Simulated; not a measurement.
# CH5FSiTe: results and run times by method

CH5FSiTe (SMILES C[SiH](F)[TeH]) has 9 atoms, and is taken here as neutral and with spin multiplicity 3, which need not be its ground state. A run at the PBE0/def2-TZVPD level (224 basis functions) took 49 s, on 2 threads of an Intel Xeon at 2.5 GHz (Skylake/Cascade Lake). Every run below took under a minute.

Neighbour distances include: Si–Te 2.51 Å, Si–F 1.63 Å, Si–C 1.86 Å, Te–H 1.67 Å. Single point, computed with an electronic-structure code. Settings: def2-TZVPD (224 functions); unrestricted; core potential. PBE0 took 49 s on 2 threads of an Intel Xeon at 2.5 GHz (Skylake/Cascade Lake). Result: energy −698.24115 hartree.

Another geometry was used too. Neighbour distances include: Si–Te 2.48 Å, Si–F 1.62 Å, Si–C 1.89 Å, Te–H 1.64 Å. Single point, run with an electronic-structure code. Settings: def2-SVP (97 functions); unrestricted; no search from other starts; core potential. r²SCAN-D4 took 7.8 s on 2 threads of an Intel Xeon at 2.5 GHz (Skylake/Cascade Lake). Result: energy −698.20484 hartree.

The PBE0/def2-TZVPD run was launched with `dft run input.yaml --threads 2 --pin off --max-ram 4350MiB --events-out events.jsonl --progress --plain --runs-dir runs`.

Each time is the wall time of a single run on a shared host, where other jobs can slow it. The times of the program are those of a development build of December 2026. Unless noted, its times include a search for a lower state from other starts. Results belong to these settings; their convergence is not shown here.
